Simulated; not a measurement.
# Timings for C5H5BrClF: HF and r²SCAN

C5H5BrClF (SMILES FC1CC(Br)C1=CCl) has 13 atoms, and is taken here as neutral and with spin multiplicity 1. A run at the r²SCAN-D4/def2-SVP level (159 basis functions) finished in 2.6 s, on 4 threads of an Arm Neoverse V1. Every run below took under ten seconds.

Neighbour distances include: C–Br 1.96 Å, C–Cl 1.71 Å, C–F 1.37 Å, C–C 1.32 to 1.54 Å. Single points, computed with an electronic-structure code. Hardware for each run: 4 threads of an Arm Neoverse V1.

| Method | Basis | Energy (hartree) | Wall time | Notes |
| --- | --- | --- | --- | --- |
| r²SCAN-D4 | def2-SVP (159 functions) | −3326.81791 | 2.6 s | no search from other starts |
| HF | STO-3G (62 functions) | −3287.17299 | 0.34 s |  |

No ratio is drawn from the two times, since the runs differ in settings.

The r²SCAN-D4/def2-SVP run was launched with `dft run input.yaml --threads 4 --pin off --max-ram 7830MiB --events-out events.jsonl --progress --plain --runs-dir runs`.

Each time is the wall time of a single run on a host shared with other jobs, which makes it rough. The times of the program are those of a development build of December 2026. Unless noted, its times include a search for a lower state from other starts. The results hold for the settings shown, and need not be converged.
